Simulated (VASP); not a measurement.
# PrBi at 5 levels of theory: results, times and hardware

The system is a crystal of composition PrBi. A run at the HSE06 level (2 atoms, 4×4×4 k mesh) finished in 2.3 h in VASP, with 1 MPI rank on an AMD EPYC (Zen 5).

Cell: 2 atoms, space group Fm-3m, edges of 4.559 Å, angles of 60°, 33.51 Å³ per atom. Single points with populations, computed with VASP 6.6.1. Settings: spin-polarised.
- PBE (plane waves to 600 eV with PAW (Bi_d, Pr); 7×7×7 mesh): 2.8 min with 1 MPI rank on an Intel Xeon Platinum 8375C (Ice Lake); no gap, pressure 2.5 GPa, net moment 2.06 μB
- r²SCAN (plane waves to 800 eV with PAW (Bi_d, Pr); 7×7×7 mesh; also fields on a grid): 8.0 min with 1 MPI rank on an Intel Xeon Platinum 8375C (Ice Lake); no gap, pressure 3.5 GPa, net moment 2.15 μB
- HSE06 (plane waves to 520 eV with PAW (Bi_d, Pr); 4×4×4 mesh): 2.3 h with 1 MPI rank on an AMD EPYC (Zen 5); no gap, pressure 2.3 GPa, net moment 2.06 μB
- r²SCAN0 (plane waves to 800 eV with PAW (Bi_d, Pr); 4×4×4 mesh): 42 min with 4 MPI ranks on an Intel Xeon Platinum 8559C (Emerald Rapids); no gap, pressure 2.2 GPa, net moment 2.06 μB
- r²SCANh (plane waves to 800 eV with PAW (Bi_d, Pr); 4×4×4 mesh): 58 min with 4 MPI ranks on an Intel Xeon Platinum 8559C (Emerald Rapids); no gap, pressure 2.9 GPa, net moment 2.09 μB

No ratio to PBE is drawn for the higher levels, since the runs differ in hardware or settings. The times of r²SCAN, HSE06, r²SCAN0 and r²SCANh include a first step with PBE, which took 2.8 min, 44 s, 55 s and 2.0 min.

Each step of the HSE06 run was launched with `mpirun -np 1 vasp_std > vasp.out`.

Times are wall-clock times, each measured once on a host shared with other jobs, which makes it rough. Some runs may not have reached the lowest state. Results belong to these settings; their convergence is not shown here.
